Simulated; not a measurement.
# C5H16OSiSn at 3 levels of theory: results, times and hardware

C5H16OSiSn has 24 atoms, and is taken here with a charge of +1 and with spin multiplicity 2. A run at the PBE0-D4/def2-TZVP level (369 basis functions) needed 20 s, on one NVIDIA H100 GPU and 2 threads of an AMD EPYC 7R13 (Zen 3). Every run below took under a minute.

Neighbour distances include: Sn–O 2.02 Å, Sn–C 2.16 Å, Si–O 1.68 Å, Si–C 1.89 to 1.90 Å. Single points, computed with an electronic-structure code. Settings: def2-TZVP (369 functions); unrestricted; no search from other starts; core potential. Each one ran with one NVIDIA H100 GPU and 2 threads of an AMD EPYC 7R13 (Zen 3).

| Method | Energy (hartree) | Wall time | Notes |
| --- | --- | --- | --- |
| PBE-D4 | −778.57657 | 13 s | started from an earlier run |
| HF | −775.71018 | 22 s | started from an earlier run |
| PBE0-D4 | −778.63715 | 20 s |  |

No ratio to PBE-D4 is drawn for PBE0-D4, since the runs differ in settings.

The PBE0-D4 run was launched with `dft run in.yaml --threads 2 --pin off --events-out ev --progress --plain --max-ram 32768MiB --backend cuda --devices 0, --max-vram 18GiB`.

Each time is the wall time of a single run on a shared host, where other jobs can slow it. Other jobs may have used the GPU too. The program was a development build of December 2026, and later builds may differ in speed. Results belong to these settings; their convergence is not shown here.
